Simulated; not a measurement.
# What PBE and r²SCAN cost for RuCuB

The system is a crystal of composition RuCuB. A run at the r²SCAN level (12 atoms, 6×6×6 k mesh) needed 7.3 min, on 1 thread of an Arm Neoverse V1, building on an earlier run. Every run below took under ten minutes.

Starting cell: 12 atoms, space group Fdd2, edges of 5.408, 5.408 and 5.913 Å, angles of 109°, 109° and 106.8°, 11.56 Å³ per atom. Relaxation of cell and atoms, run with an electronic-structure code. Further output: DOS, Bader charges, populations and fields on a grid. Settings: plane waves to 420 eV with PAW; a 4×4×4 k mesh; no spin polarisation; started from an earlier run. PBE took 3.6 min on 2 threads of an Arm Neoverse V1. Result: relaxed volume 11.51 Å³/atom, no gap.

Another cell: 12 atoms, space group Fdd2, edges of 5.379, 5.379 and 5.880 Å, angles of 109°, 109° and 106.8°, 11.38 Å³ per atom. Single point with forces, stress, bands on a path, DOS, Bader charges, populations and fields on a grid, computed with an electronic-structure code. Settings: plane waves to 500 eV with PAW; a 6×6×6 k mesh; no spin polarisation; started from an earlier run. r²SCAN took 7.3 min on 1 thread of an Arm Neoverse V1. Result: no gap, pressure 0.9 GPa, largest force 0.670 eV/Å.

The forces show that the atoms are well away from equilibrium.

The r²SCAN run was launched with `dft run input.yaml --threads 1 --pin off --max-ram 2560MiB --backend cpu --events-out ev --progress --plain --runs-dir out`.

Times are wall-clock times, each measured once on a shared host, where other jobs can slow it. The program was a development build of December 2026, and later builds may differ in speed. The results hold for the settings shown, and need not be converged.
